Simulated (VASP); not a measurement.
# SrB7P7 at 2 levels of theory: results, times and hardware

The system is a supercell of composition SrB7P7 with a charge of +1 per cell. A run at the PBE0 level (15 atoms, 1×1×1 shifted k mesh) took 57 s in VASP, with 1 MPI rank on an Intel Xeon 6975P-C (Granite Rapids). Every run below took under a minute.

Cell: 15 atoms, edges of 9.040, 4.520 and 4.520 Å, angles of 90°, 12.31 Å³ per atom. Single points with forces, stress and populations, run with VASP 6.6.1. Settings: plane waves to 420 eV with PAW (B, P, Sr_sv); a 1×1×1 shifted k mesh; spin-polarised; symmetry off. Each one ran with 1 MPI rank on an Intel Xeon 6975P-C (Granite Rapids).
- PBEsol: 17 s; largest force 20.174 eV/Å, net moment 0.96 μB
- PBE0 (PRECFOCK = Fast): 57 s; largest force 20.658 eV/Å, net moment 1.00 μB

No ratio is drawn from the two times, because of possibly different loads on the hosts. The forces show that the atoms are well away from equilibrium. The time of PBE0 includes a first step with PBE, which took 16 s. A busy host probably lengthened the runs of PBEsol and PBE0.

Each step of the PBE0 run was launched with `mpirun -np 1 vasp_std > vasp.out`.

Times are wall-clock times, each measured once on a host shared with other jobs, which makes it rough. The 1×1×1 mesh is coarse, and a denser one would cost more. The results hold for the settings shown, and need not be converged.
